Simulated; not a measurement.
# Timings for CH5BGe: RPBE and PBE0

CH5BGe (SMILES [BH]1[CH2][GeH2]1) has 8 atoms, and is taken here as neutral and with spin multiplicity 3, which need not be its ground state. A run at the PBE0-D4/def2-mTZVPP level (99 basis functions) took 3.5 s, on 2 threads of an Arm Neoverse V1.

Neighbour distances include: Ge–C 2.27 Å, B–Ge 1.96 Å, B–C 1.47 Å, Ge–H 1.53 to 1.54 Å. Single point with forces, run with an electronic-structure code. Settings: aug-pcseg-2 (266 functions); unrestricted. RPBE-D3(BJ)-ATM took 38 s on 2 threads of an Arm Neoverse V1. Result: energy −2142.79853 hartree, dipole 1.29 D.

Another geometry was used too. Neighbour distances include: Ge–C 2.22 Å, B–Ge 1.94 Å, B–C 1.46 Å, Ge–H 1.51 to 1.53 Å. The geometry need not be a minimum. Single point with forces, run with an electronic-structure code. Settings: def2-mTZVPP (99 functions); unrestricted; density fitting. PBE0-D4 took 3.5 s on 2 threads of an Arm Neoverse V1. Result: energy −2142.43989 hartree, dipole 1.45 D.

The PBE0-D4/def2-mTZVPP run was launched with `dft run in.yaml --threads 2 --pin off --events-out ev --progress --plain --max-ram 4352MiB`.

Each time is the wall time of a single run on a host shared with other jobs, which makes it rough. The program was a development build of December 2026, and later builds may differ in speed. Unless noted, its times include a search for a lower state from other starts. The results hold for the settings shown, and need not be converged.
